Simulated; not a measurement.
# Timings for C5H12GeO3: PBE, MP2 and more

C5H12GeO3 has 21 atoms, and is taken here as neutral and with spin multiplicity 1. A run at the MP2/def2-TZVP level (368 basis functions) finished in 17 s, on 4 threads of an Arm Neoverse V1, building on an earlier run.

Neighbour distances include: Ge–O 1.76 to 1.78 Å, Ge–C 1.92 Å, C–O 1.40 to 1.41 Å, C–C 1.34 Å. Single points, run with an electronic-structure code. Settings: no search from other starts. Hardware for each run: 4 threads of an Arm Neoverse V1.

| Method | Basis | Energy (hartree) | Correlation energy (hartree) | HOMO–LUMO gap (eV) | Wall time | Notes |
| --- | --- | --- | --- | --- | --- | --- |
| PBE-D4 | def2-TZVP (368 functions) | −2499.80393 | – | 4.47 | 6.0 s | started from an earlier run |
| r²SCAN-D4 | def2-TZVP (368 functions) | −2500.38113 | – | 5.00 | 12 s | started from an earlier run |
| HF | 6-31G (123 functions) | −2495.79582 | – | 14.14 | 1.4 s |  |
| B3LYP-D4 | 6-31G (123 functions) | −2500.05476 | – | 6.64 | 3.2 s |  |
| BHLYP-D4 | def2-TZVP (368 functions) | −2500.38388 | – | 9.54 | 13 s | started from an earlier run |
| PBE0-D4 | def2-TZVP (368 functions) | −2499.88420 | – | 7.04 | 12 s | started from an earlier run |
| MP2 | def2-TZVP (368 functions) | −2498.25314 | −1.77201 | – | 17 s | 17 frozen orbitals; started from an earlier run |

At the same numerical settings on the same kind of machine, B3LYP-D4/6-31G took about 2.3 times as long as HF/6-31G. No ratio to HF/6-31G is drawn for BHLYP-D4/def2-TZVP, PBE0-D4/def2-TZVP or MP2/def2-TZVP, since the runs differ in settings.

The MP2/def2-TZVP run was launched with `dft run in.yaml --threads 4 --pin off --events-out ev --progress --plain --max-ram 6963MiB`.

Each time is the wall time of a single run on a shared host, where other jobs can slow it. The times of the program are those of a development build of December 2026. Results belong to these settings; their convergence is not shown here.
